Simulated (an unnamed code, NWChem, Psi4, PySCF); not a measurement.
# The cost of calculations on CHNO

CHNO (SMILES N=C=O) has 4 atoms, and is taken here as neutral and with spin multiplicity 3, which need not be its ground state. A run at the CCSD(T)/def2-TZVPP level (107 basis functions) finished in 1.8 min in the unnamed code, on 1 thread of an Arm Neoverse V1.

Neighbour distances: C–O 1.16 Å, C–N 1.21 Å, N–H 1.00 Å. Single points, computed with the unnamed code. Settings: unrestricted. Each one ran with 1 thread of an Arm Neoverse V1.

| Method | Basis | Energy (hartree) | Correlation energy (hartree) | Wall time | Notes |
| --- | --- | --- | --- | --- | --- |
| PBE | def2-TZVPP (107 functions) | −168.34834 | – | 18 s |  |
| revPBE | def2-TZVPP (107 functions) | −168.48955 | – | 24 s |  |
| r²SCAN | def2-TZVPP (107 functions) | −168.44596 | – | 48 s |  |
| HF | def2-TZVPP (107 functions) | −167.63286 | – | 8.4 s |  |
| B3LYP | def2-TZVPP (107 functions) | −168.53270 | – | 19 s |  |
| HSE06 | def2-TZVPP (107 functions) | −168.33385 | – | 25 s |  |
| ωB97M-V | def2-TZVPP (107 functions) | −168.47387 | – | 1.8 min |  |
| B2PLYP | def2-TZVPP (107 functions) | −168.40302 | – | 23 s | 3 frozen orbitals |
| MP2 | def2-TZVPP (107 functions) | −168.14968 | −0.51683 | 7.5 s | 3 frozen orbitals |
| RPA@PBE | def2-TZVPP (107 functions) | −168.43939 | −0.85298 | 35 s | 3 frozen orbitals |
| CCSD(T) | def2-TZVPP (107 functions) | −168.19746 | −0.56460 | 1.8 min | 3 frozen orbitals |
| CCSDT | STO-3G (16 functions) | −165.48600 | −0.15175 | 1.4 s | 3 frozen orbitals |
| CCSDT(Q) | STO-3G (16 functions) | −165.48636 | −0.15211 | 1.9 s | 3 frozen orbitals |
| CCSDTQ | STO-3G (16 functions) | −165.48639 | −0.15214 | 78 s | 3 frozen orbitals |
| full CI | STO-3G (16 functions) | −165.48640 | – | 16 s | 3 frozen orbitals |

No ratio to PBE/def2-TZVPP is drawn for the higher levels, because of different settings or searches for a lower state. MP2/def2-TZVPP gives 92 % of the correlation energy of CCSD(T)/def2-TZVPP.

The geometry is the same as above. Single points, run with Psi4 1.11. Settings: def2-TZVPP (107 functions); unrestricted.

| Method | Energy (hartree) | Correlation energy (hartree) | Dipole (D) | Notes |
| --- | --- | --- | --- | --- |
| BLYP | −168.50758 | – | 0.94 |  |
| TPSS | −168.55517 | – | 1.07 |  |
| HF | −167.63286 | – | 2.12 | also forces |
| ωB97X-V | −168.46448 | – | 1.82 |  |
| DSD-PBEP86 | −168.24536 | – | – | 3 frozen orbitals; density fitting for correlation |
| MP2 | −168.14968 | −0.51683 | – | 3 frozen orbitals |
| MP3 | −168.16424 | −0.53138 | – | 3 frozen orbitals |
| CCSD | −168.17421 | −0.54136 | – | 3 frozen orbitals |

MP2 gives 95 % of the correlation energy of CCSD.

The geometry is the same as above. Single points, run with PySCF 2.14.0. Settings: STO-6G (16 functions); unrestricted. Each one ran with 1 thread of an Arm Neoverse V2.

| Method | Energy (hartree) | Correlation energy (hartree) | Dipole (D) | Notes |
| --- | --- | --- | --- | --- |
| PBE | −167.60713 | – | 1.44 |  |
| r²SCAN | −167.73574 | – | 1.51 |  |
| B3LYP | −167.78208 | – | 1.52 |  |
| B2PLYP | −167.54963 | – | – | 3 frozen orbitals |
| MP2 | −167.05132 | −0.10652 | – | 3 frozen orbitals |
| CISD | −167.08487 | −0.14007 | – | 3 frozen orbitals |
| CCSD(T) | −167.09685 | −0.15205 | – | 3 frozen orbitals |
| CCSDT | −167.09798 | −0.15318 | – | 3 frozen orbitals |

⟨S²⟩ of the unrestricted determinant reaches 2.15, against 2.00 for a pure spin state. CCSDT lies 1.13 millihartree below CCSD(T).

The geometry is the same as above. Single points, computed with NWChem 7.3.0. Settings: def2-TZVPP (107 functions); unrestricted.

| Method | Energy (hartree) | Correlation energy (hartree) | Dipole (D) | Notes |
| --- | --- | --- | --- | --- |
| PBE | −168.34825 | – | 0.93 |  |
| r²SCAN | −168.44596 | – | 1.09 |  |
| HF | −167.63286 | – | – |  |
| B3LYP | −168.53270 | – | 1.42 |  |
| B2PLYP | −168.40302 | – | – | 3 frozen orbitals |
| MP2 | −168.14968 | −0.51683 | – | 3 frozen orbitals |

With matching settings and hardware, r²SCAN took about as long as PBE, and B3LYP about as long. No ratio to PBE is drawn for B2PLYP or MP2, since the runs differ in hardware or settings.

The CCSD(T)/def2-TZVPP run was launched with `dft run in.yaml --threads 1 --pin off --max-ram 3480MiB --events-out events.jsonl --progress --plain --runs-dir runs`.

Times are wall-clock times, each measured once on a host shared with other jobs, which makes it rough. The unnamed code was a development build of December 2026, and later builds may differ in speed. Unless noted, its times include a search for a lower state from other starts. Results belong to these settings; their convergence is not shown here.
